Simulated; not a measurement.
# Timings for BSn24O48: PBE, HSE06 and more

The system is a supercell of composition BSn24O48 with a charge of +1 per cell. A run at the HSE06 level (73 atoms, 1×1×1 k mesh) took 2.1 min, on 8 threads of an Arm Neoverse V1, building on an earlier run. Every run below took under five minutes.

Cell: 73 atoms, edges of 9.655, 9.655 and 9.714 Å, angles of 90°, 12.40 Å³ per atom. Single points with forces, run with an electronic-structure code. Settings: a 1×1×1 k mesh; no spin polarisation. Each run used 8 threads of an Arm Neoverse V1.
- PBE (plane waves to 420 eV with PAW (an earlier set); started from an earlier run): 5.0 s; gap 2.95 eV, largest force 0.032 eV/Å
- r²SCAN (plane waves to 500 eV with PAW (an earlier set)): 16 s; gap 2.96 eV, largest force 0.113 eV/Å
- HSE06 (plane waves to 420 eV with PAW (an earlier set); started from an earlier run; also populations and analysis of states): 2.1 min; gap 3.23 eV, largest force 0.217 eV/Å

No ratio to PBE is drawn for r²SCAN or HSE06, since the runs differ in settings. From PBE to HSE06 the gap goes from 2.95 to 3.23 eV. At one k point in this cell, the results of HSE06 may be off.

The HSE06 run was launched with `dft run input.yaml --threads 8 --pin off --max-ram 19783MiB --backend cpu --events-out ev --progress --plain --runs-dir out`.

Times are wall-clock times, each measured once on a shared host, where other jobs can slow it. The program was a development build of December 2026, and later builds may differ in speed. Gaps lie between the cell's highest filled and lowest empty level on the k mesh. The results hold for the settings shown, and need not be converged.
